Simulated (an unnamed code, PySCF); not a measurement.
# How long does CCSD(T) take for C5H11OP?

C5H11OP (SMILES CCP1(=O)CCC1) has 18 atoms, and is taken here as neutral and with spin multiplicity 1. A run at the CCSD(T)/def2-SVP level (157 basis functions) needed 50 s in the unnamed code, on 4 threads of an Arm Neoverse V1.

Neighbour distances: P–O 1.50 Å, C–P 1.84 to 1.86 Å, C–C 1.53 to 1.56 Å, C–H 1.10 Å. Single points, computed with the unnamed code. Each run used 4 threads of an Arm Neoverse V1.
- MP2 (def2-TZVPP, 382 functions; 11 frozen orbitals): 13 s; energy −612.74411 hartree, correlation energy −1.25956 hartree
- CCSD(T) (def2-SVP, 157 functions; 11 frozen orbitals): 50 s; energy −612.15853 hartree, correlation energy −1.12381 hartree

No cost ratio is given, since the runs differ in settings.

Another geometry was used too. Neighbour distances: P–O 1.47 Å, C–P 1.84 to 1.86 Å, C–C 1.52 to 1.54 Å, C–H 1.09 Å. NMR calculation with field gradients, run with PySCF 2.14.0 (with in-house routines). Settings: pcSseg-1 (181 functions); density fitting; PBE0. Result: mean C shielding 162.0 ppm, mean H shielding 29.94 ppm, HOMO–LUMO gap 8.37 eV.

Neighbour distances: P–O 1.47 Å, C–P 1.84 to 1.86 Å, C–C 1.52 to 1.54 Å, C–H 1.09 Å. Single point, run with the unnamed code. Settings: def2-SVP (157 functions); no search from other starts. r²SCAN-D4 took 2.4 s on 4 threads of an Arm Neoverse V1. Result: energy −613.24570 hartree.

The CCSD(T)/def2-SVP run was launched with `dft run input.yaml --threads 4 --pin off --max-ram 7830MiB --events-out events.jsonl --progress --plain --runs-dir runs`.

Each time is the wall time of a single run on a shared host, where other jobs can slow it. The times of the unnamed code are those of a development build of December 2026. Unless noted, its times include a search for a lower state from other starts. The results hold for the settings shown, and need not be converged.
